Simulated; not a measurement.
# What PBE and BHLYP cost for CH8NO2SbSi

CH8NO2SbSi (SMILES N[C](O)([SbH2])[SiH2]O) has 14 atoms, and is taken here as neutral and with spin multiplicity 1. A geometry optimisation at the BHLYP-D4/def2-SVP level (140 basis functions) needed 1.8 min, on 2 threads of an Arm Neoverse V1. Every run below took under five minutes.

Neighbour distances at the start include: C–Sb 2.19 Å, Si–O 1.71 Å, Si–C 1.88 Å, C–O 1.37 Å. Geometry optimisations, run with an electronic-structure code. Settings: def2-SVP (140 functions); core potential. Each run used 2 threads of an Arm Neoverse V1.
- PBE: 91 s; energy −777.14375 hartree, dipole 1.68 D
- BHLYP-D4: 1.8 min; energy −777.39134 hartree, dipole 1.48 D

No ratio is drawn from the two times, because of possibly different numbers of steps.

The BHLYP-D4 run was launched with `dft run input.yaml --threads 2 --pin off --max-ram 3072MiB --backend cpu --events-out ev --progress --plain --runs-dir out`.

Each time is the wall time of a single run on a host shared with other jobs, which makes it rough. The program was a development build of December 2026, and later builds may differ in speed. Unless noted, its times include a search for a lower state from other starts. Results belong to these settings; their convergence is not shown here.
